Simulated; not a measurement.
# C2H4Si: results and run times by method

C2H4Si (SMILES [CH]=[Si+]C) has 7 atoms, and is taken here with a charge of +1 and with spin multiplicity 2. A run at the r²SCAN-D4/def2-SVP level (66 basis functions) needed 8.1 s, on 1 thread of an AMD EPYC (Zen 3).

Neighbour distances: Si–C 1.74 to 1.86 Å, C–H 1.09 to 1.10 Å. Single points, computed with an electronic-structure code. Settings: unrestricted. Each run used 1 thread of an AMD EPYC (Zen 3).

| Method | Basis | Energy (hartree) | Wall time | Notes |
| --- | --- | --- | --- | --- |
| r²SCAN-D4 | def2-SVP (66 functions) | −367.42678 | 8.1 s | no search from other starts |
| HF | STO-3G (23 functions) | −362.38870 | 2.5 s |  |

No cost ratio is given, since the runs differ in settings. ⟨S²⟩ of the unrestricted determinant reaches 1.52, against 0.75 for a pure spin state. A busy host probably lengthened the run of HF/STO-3G.

The r²SCAN-D4/def2-SVP run was launched with `dft run input.yaml --threads 1 --pin off --max-ram 2610MiB --events-out events.jsonl --progress --plain --runs-dir runs`.

Times are wall-clock times, each measured once on a shared host, where other jobs can slow it. The times of the program are those of a development build of December 2026. Unless noted, its times include a search for a lower state from other starts. Results belong to these settings; their convergence is not shown here.
